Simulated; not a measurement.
# How long does r²SCAN take for SnSiHClF?

SnSiHClF (SMILES F[Si](Cl)=[SnH-]) has 5 atoms, and is taken here with a charge of −1 and with spin multiplicity 1. A run at the r²SCAN-D4/def2-SVPD level (114 basis functions) finished in 1.1 s, on 2 threads of an Intel Xeon 6975P-C (Granite Rapids).

Neighbour distances: Sn–Si 2.36 Å, Si–Cl 2.16 Å, Si–F 1.65 Å, Sn–H 1.81 Å. Single points, run with an electronic-structure code. Each run used 2 threads of an Intel Xeon 6975P-C (Granite Rapids).

| Method | Basis | Energy (hartree) | HOMO–LUMO gap (eV) | Wall time | Notes |
| --- | --- | --- | --- | --- | --- |
| r²SCAN-D4 | def2-SVPD (114 functions) | −1064.26107 | 2.75 | 1.1 s | no search from other starts; core potential |
| HF | STO-3G (51 functions) | −6801.97944 | – | 0.26 s |  |

No cost ratio is given, since the runs differ in settings. The highest filled level lies above zero in at least one run, where the extra charge is then held only by the finite basis.

The r²SCAN-D4/def2-SVPD run was launched with `dft run input.yaml --threads 2 --pin off --max-ram 4350MiB --events-out events.jsonl --progress --plain --runs-dir runs`.

Each time is the wall time of a single run on a host shared with other jobs, which makes it rough. The times of the program are those of a development build of December 2026. Unless noted, its times include a search for a lower state from other starts. The results hold for the settings shown, and need not be converged.
